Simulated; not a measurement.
# BeGa2O4 at 3 levels of theory: results, times and hardware

The system is a crystal of composition BeGa2O4. A run at the r²SCAN level (14 atoms, 4×7×4 k mesh) finished in 38 s, on 1 thread of an Intel Xeon 6975P-C (Granite Rapids). Every run below took under a minute.

Cell: 14 atoms, space group P2_1/m, edges of 7.784, 3.034 and 7.857 Å, angles of 90°, 119.2° and 90°, 11.57 Å³ per atom. Single points with forces, stress, populations and field gradients, run with an electronic-structure code. Settings: a 4×7×4 k mesh; no spin polarisation. Each run used 1 thread of an Intel Xeon 6975P-C (Granite Rapids).
- PBE (plane waves to 420 eV with PAW): 18 s; gap 2.66 eV, pressure 0.7 GPa, largest force 0.091 eV/Å
- PBEsol (plane waves to 420 eV with PAW; also fields on a grid): 20 s; gap 2.57 eV, pressure −4.2 GPa, largest force 0.186 eV/Å
- r²SCAN (plane waves to 500 eV with PAW): 38 s; gap 3.24 eV, pressure −5.2 GPa, largest force 0.340 eV/Å

No ratio to PBE is drawn for r²SCAN, since the runs differ in settings.

The r²SCAN run was launched with `dft run input.yaml --threads 1 --pin off --max-ram 2560MiB --backend cpu --events-out ev --progress --plain --runs-dir out`.

Times are wall-clock times, each measured once on a host shared with other jobs, which makes it rough. The times of the program are those of a development build of December 2026. Gaps are read on the k mesh, which can miss the band edges. Results belong to these settings; their convergence is not shown here.
